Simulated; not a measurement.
# Timings for C3H5OSb: LDA, CCSD(T) and more

C3H5OSb (SMILES [SbH2][O]C1=CC1) has 10 atoms, and is taken here as neutral and with spin multiplicity 1. A run at the CCSD(T)/def2-TZVPP level (244 basis functions) finished in 2.3 min, on 4 threads of an Intel Xeon Platinum 8375C (Ice Lake). Every run below took under five minutes.

Neighbour distances include: Sb–O 2.00 Å, C–O 1.32 Å, C–C 1.29 to 1.53 Å, Sb–H 1.71 Å. Single points, computed with an electronic-structure code. Settings: core potential. Each one ran with 4 threads of an Intel Xeon Platinum 8375C (Ice Lake).

| Method | Basis | Energy (hartree) | Correlation energy (hartree) | HOMO–LUMO gap (eV) | Wall time | Notes |
| --- | --- | --- | --- | --- | --- | --- |
| LDA | def2-TZVPP (244 functions) | −430.78146 | – | 2.67 | 1.8 s |  |
| BLYP-D4 | def2-TZVPP (244 functions) | −432.67703 | – | 2.71 | 2.4 s |  |
| B97M-V | def2-TZVPP (244 functions) | −432.75581 | – | 3.11 | 7.5 s |  |
| r²SCAN | def2-TZVPP (244 functions) | −432.75562 | – | – | 3.9 s |  |
| HSE06-D4 | def2-TZVPP (244 functions) | −432.54664 | – | 3.92 | 3.5 s |  |
| PBE0-D4 | def2-TZVPP (244 functions) | −432.55927 | – | 4.69 | 2.8 s |  |
| ωB97X-V | def2-TZVPP (244 functions) | −432.69071 | – | 8.94 | 7.5 s |  |
| PBE-QIDH | def2-TZVPP (244 functions) | −432.31787 | – | – | 7.0 s | 8 frozen orbitals |
| MP2 | def2-QZVPP (460 functions) | −431.96052 | −1.35377 | – | 22 s | 8 frozen orbitals |
| RPA@PBE | def2-TZVPP (244 functions) | −432.16283 | −1.63183 | – | 7.0 s | 8 frozen orbitals |
| CCSD(T) | def2-TZVPP (244 functions) | −431.72197 | −1.12643 | – | 2.3 min | 8 frozen orbitals |

At the same numerical settings on the same kind of machine, PBE-QIDH/def2-TZVPP took about 4.0 times as long as LDA/def2-TZVPP, RPA@PBE/def2-TZVPP about 4.0 times and CCSD(T)/def2-TZVPP about 80 times. No ratio to LDA/def2-TZVPP is drawn for MP2/def2-QZVPP, since the runs differ in settings.

The CCSD(T)/def2-TZVPP run was launched with `dft run in.yaml --threads 4 --pin off --events-out ev --progress --plain --max-ram 10444MiB`.

Times are wall-clock times, each measured once on a host shared with other jobs, which makes it rough. The times of the program are those of a development build of December 2026. Unless noted, its times include a search for a lower state from other starts. Results belong to these settings; their convergence is not shown here.
